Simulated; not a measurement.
# How long does CCSD(T) take for GeSiH7Te?

GeSiH7Te (SMILES [SiH3][TeH+][GeH3]) has 10 atoms, and is taken here with a charge of +1 and with spin multiplicity 1. A run at the CCSD(T)/def2-SVP level (111 basis functions) took 25 s, on 2 threads of an Arm Neoverse N1. Every run below took under a minute.

Neighbour distances include: Ge–Te 2.67 Å, Si–Te 2.61 Å, Te–H 1.67 Å, Ge–H 1.52 Å. Single points, computed with an electronic-structure code. Settings: core potential. Each one ran with 2 threads of an Arm Neoverse N1.
- PBE0 (def2-TZVPD, 219 functions; also forces): 18 s; energy −2638.10423 hartree, HOMO–LUMO gap 7.16 eV
- MP2 (def2-TZVPP, 238 functions; 18 frozen orbitals): 13 s; energy −2636.01140 hartree, correlation energy −0.85368 hartree
- CCSD(T) (def2-SVP, 111 functions; 18 frozen orbitals): 25 s; energy −2635.29595 hartree, correlation energy −0.52070 hartree

No ratio to PBE0/def2-TZVPD is drawn for MP2/def2-TZVPP or CCSD(T)/def2-SVP, since the runs differ in settings.

Another geometry was used too. Neighbour distances include: Ge–Te 2.59 Å, Si–Te 2.64 Å, Te–H 1.63 Å, Ge–H 1.49 to 1.50 Å. Single point, run with an electronic-structure code. Settings: def2-SVP (111 functions); no search from other starts; core potential. r²SCAN-D4 took 4.2 s on 2 threads of an Arm Neoverse N1. Result: energy −2638.17239 hartree.

The CCSD(T)/def2-SVP run was launched with `dft run input.yaml --threads 2 --pin off --max-ram 4350MiB --events-out events.jsonl --progress --plain --runs-dir runs`.

Each time is the wall time of a single run on a shared host, where other jobs can slow it. The times of the program are those of a development build of December 2026. Unless noted, its times include a search for a lower state from other starts. The results hold for the settings shown, and need not be converged.
